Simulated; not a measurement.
# How long does r²SCAN take for K2AgGaBr6?

The system is a crystal of composition K2AgGaBr6. A run at the r²SCAN level (10 atoms, 4×4×4 k mesh) needed 66 s, on 2 threads of an Arm Neoverse N1. Every run below took under five minutes.

Cell: 10 atoms, space group Fm-3m, edges of 7.652 Å, angles of 60°, 31.68 Å³ per atom. Single points with forces, stress, Bader charges and fields on a grid, run with an electronic-structure code. Settings: plane waves to 500 eV with PAW; a 4×4×4 k mesh; no spin polarisation. Each one ran with 2 threads of an Arm Neoverse N1.

| Method | Gap (eV) | Pressure (GPa) | Largest force (eV/Å) | Wall time |
| --- | --- | --- | --- | --- |
| PBE | none | −0.1 | 0.017 | 53 s |
| r²SCAN | 0.40 | −1.2 | 0.153 | 66 s |

No ratio is drawn from the two times, since the runs differ in settings. r²SCAN gives a gap of 0.40 eV where PBE gives none.

The r²SCAN run was launched with `dft run input.yaml --threads 2 --pin off --max-ram 4096MiB --backend cpu --events-out ev --progress --plain --runs-dir out`.

Each time is the wall time of a single run on a shared host, where other jobs can slow it. The program was a development build of December 2026, and later builds may differ in speed. Gaps are read on the k mesh, which can miss the band edges. The results hold for the settings shown, and need not be converged.
